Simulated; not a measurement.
# The cost of calculations on C4H12BNS

C4H12BNS (SMILES CCN(C)BSC) has 19 atoms, and is taken here as neutral and with spin multiplicity 1. A run at the CCSD(T)/def2-SVP level (162 basis functions) finished in 53 s, on 4 threads of an Arm Neoverse V2. Every run below took under a minute.

Neighbour distances include: C–S 1.82 Å, B–S 1.82 Å, C–N 1.45 to 1.46 Å, C–C 1.53 Å. Single points, run with an electronic-structure code. Hardware for each run: 4 threads of an Arm Neoverse V2.

| Method | Basis | Energy (hartree) | Correlation energy (hartree) | Wall time | Notes |
| --- | --- | --- | --- | --- | --- |
| MP2 | def2-TZVPP (396 functions) | −636.47679 | −1.19750 | 12 s | 11 frozen orbitals |
| CCSD(T) | def2-SVP (162 functions) | −635.97031 | −1.08697 | 53 s | 11 frozen orbitals |

No ratio is drawn from the two times, since the runs differ in settings.

Another geometry was used too. Neighbour distances include: C–S 1.83 Å, B–S 1.81 Å, C–N 1.45 Å, C–C 1.53 Å. Single point, run with an electronic-structure code. Settings: def2-SVP (162 functions); no search from other starts. r²SCAN-D4 took 2.7 s on 4 threads of an Arm Neoverse V2. Result: energy −637.02609 hartree.

The CCSD(T)/def2-SVP run was launched with `dft run input.yaml --threads 4 --pin off --max-ram 7830MiB --events-out events.jsonl --progress --plain --runs-dir runs`.

Times are wall-clock times, each measured once on a host shared with other jobs, which makes it rough. The program was a development build of December 2026, and later builds may differ in speed. Unless noted, its times include a search for a lower state from other starts. Results belong to these settings; their convergence is not shown here.
